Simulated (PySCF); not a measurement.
# Timings for C4H4O2: ωB97X and PBE0

C4H4O2 (SMILES O=C1CC=C1O) has 10 atoms, and is taken here as neutral and with spin multiplicity 1. An NMR calculation at the PBE0/pcSseg-1 level (122 basis functions) finished in 7.2 s in PySCF, on 1 thread of an Arm Neoverse V1. Every run below took under ten seconds.

Neighbour distances: C–O 1.19 to 1.33 Å, C–C 1.36 to 1.55 Å, O–H 0.97 Å, C–H 1.09 to 1.10 Å. NMR calculation, run with PySCF 2.14.0 (with in-house routines). Settings: pcSseg-1 (122 functions); density fitting. PBE0 took 7.2 s on 1 thread of an Arm Neoverse V1. Result: mean C shielding 54.5 ppm, mean H shielding 27.22 ppm, HOMO–LUMO gap 5.97 eV.

The geometry is the same as above. Single point, run with PySCF 2.14.0 (with in-house routines). Settings: def2-TZVP (210 functions); density fitting; continuum solvent, toluene. ωB97X-D3(BJ) took 9.5 s on 1 thread of an Arm Neoverse V1. Result: energy −305.43841 hartree, HOMO–LUMO gap 10.40 eV, dipole 5.25 D.

Times are wall-clock times, each measured once on a shared host, where other jobs can slow it. Results belong to these settings; their convergence is not shown here.
